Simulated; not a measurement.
# How long does PBE0 take for Cd12H32Se12?

Cd12H32Se12 has 56 atoms, and is taken here with a charge of +1 and with spin multiplicity 2. A run at the PBE0-D4/def2-SVP level (916 basis functions) needed 71 s, on one NVIDIA H100 GPU and 11 threads of an AMD EPYC 7R13 (Zen 3). Every run below took under five minutes.

Neighbour distances include: Cd–Cd 3.49 Å, Cd–Se 2.46 to 3.25 Å, Cd–H 1.69 to 1.89 Å, Se–H 1.49 to 1.50 Å. No bond of normal length joins its 5 pieces, which come within 2.36 Å. Single points, computed with an electronic-structure code. Settings: def2-SVP (916 functions); unrestricted; no search from other starts; density fitting; core potential. Each run used one NVIDIA H100 GPU and 11 threads of an AMD EPYC 7R13 (Zen 3).

| Method | Energy (hartree) | Wall time | Notes |
| --- | --- | --- | --- |
| PBE-D4 | −30842.86244 | 28 s | started from an earlier run |
| B97M-V | −30841.90100 | 37 s | started from an earlier run |
| PBE0-D4 | −30843.70156 | 71 s |  |

No ratio to PBE-D4 is drawn for B97M-V or PBE0-D4, because of different settings or a start from an earlier run.

The PBE0-D4 run was launched with `dft run in.yaml --threads 11 --pin off --events-out ev --progress --plain --max-ram 174080MiB --backend cuda --devices 0, --max-vram 75GiB`.

Times are wall-clock times, each measured once on a host shared with other jobs, which makes it rough. The times of the program are those of a development build of December 2026. The results hold for the settings shown, and need not be converged.
